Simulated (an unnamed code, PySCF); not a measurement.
# C3H5ClO2S: results and run times by method

C3H5ClO2S (SMILES O=S(=O)(Cl)C1CC1) has 12 atoms, and is taken here as neutral and with spin multiplicity 1. A run at the CCSD(T)/def2-SVP level (131 basis functions) needed 19 s in the unnamed code, on 4 threads of an Arm Neoverse V1.

Neighbour distances include: S–Cl 2.14 Å, S–O 1.45 to 1.46 Å, C–S 1.78 Å, C–C 1.50 to 1.51 Å. Single points, run with the unnamed code. Each one ran with 4 threads of an Arm Neoverse V1.

| Method | Basis | Energy (hartree) | Correlation energy (hartree) | Wall time | Notes |
| --- | --- | --- | --- | --- | --- |
| MP2 | def2-TZVPP (309 functions) | −1124.68848 | −1.36387 | 7.5 s | 15 frozen orbitals |
| CCSD(T) | def2-SVP (131 functions) | −1123.80407 | −1.14966 | 19 s | 15 frozen orbitals |

No cost ratio is given, since the runs differ in settings.

Another geometry was used too. Neighbour distances include: S–Cl 2.04 Å, S–O 1.43 Å, C–S 1.78 Å, C–C 1.49 Å. NMR calculation with field gradients, run with PySCF 2.14.0 (with in-house routines). Settings: pcSseg-1 (158 functions); density fitting. PBE0 result: mean C shielding 163.3 ppm, mean H shielding 30.10 ppm, HOMO–LUMO gap 7.73 eV.

Neighbour distances include: S–Cl 2.04 Å, S–O 1.43 Å, C–S 1.78 Å, C–C 1.49 Å. Single point, computed with the unnamed code. Settings: def2-SVP (131 functions); no search from other starts. r²SCAN-D4 took 1.8 s on 4 threads of an Arm Neoverse V1. Result: energy −1125.41056 hartree.

The CCSD(T)/def2-SVP run was launched with `dft run input.yaml --threads 4 --pin off --max-ram 7830MiB --events-out events.jsonl --progress --plain --runs-dir runs`.

Times are wall-clock times, each measured once on a shared host, where other jobs can slow it. The times of the unnamed code are those of a development build of December 2026. Unless noted, its times include a search for a lower state from other starts. The results hold for the settings shown, and need not be converged.
